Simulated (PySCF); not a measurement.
# What PBE0 and B3LYP cost for C3H7B2F

C3H7B2F has 13 atoms, and is taken here as neutral and with spin multiplicity 1. A TDDFT calculation at the B3LYP/def2-SVPD level (179 basis functions) took 15 s in PySCF, on 1 thread of an Intel Xeon 6975P-C (Granite Rapids).

Neighbour distances include: B–F 1.40 Å, C–C 1.35 to 1.49 Å, B–C 1.56 to 1.61 Å, C–H 1.09 to 1.27 Å. No bond of normal length joins C3H6B2F and H, which come within 1.62 Å. TDDFT calculation with polarisability, computed with PySCF 2.14.0 (with in-house routines). Settings: def2-SVPD (179 functions); density fitting. B3LYP (5 singlets and 2 triplets) took 15 s on 1 thread of an Intel Xeon 6975P-C (Granite Rapids). Result: lowest singlet excitation 3.11 eV, HOMO–LUMO gap 4.07 eV.

The geometry is the same as above. NMR calculation with field gradients and a triplet excitation, run with PySCF 2.14.0 (with in-house routines). Settings: pcSseg-1 (137 functions); density fitting. PBE0 took 12 s on 1 thread of an Intel Xeon 6975P-C (Granite Rapids). Result: mean C shielding 68.7 ppm, mean H shielding 23.79 ppm, HOMO–LUMO gap 4.48 eV.

Times are wall-clock times, each measured once on a host shared with other jobs, which makes it rough. The results hold for the settings shown, and need not be converged.
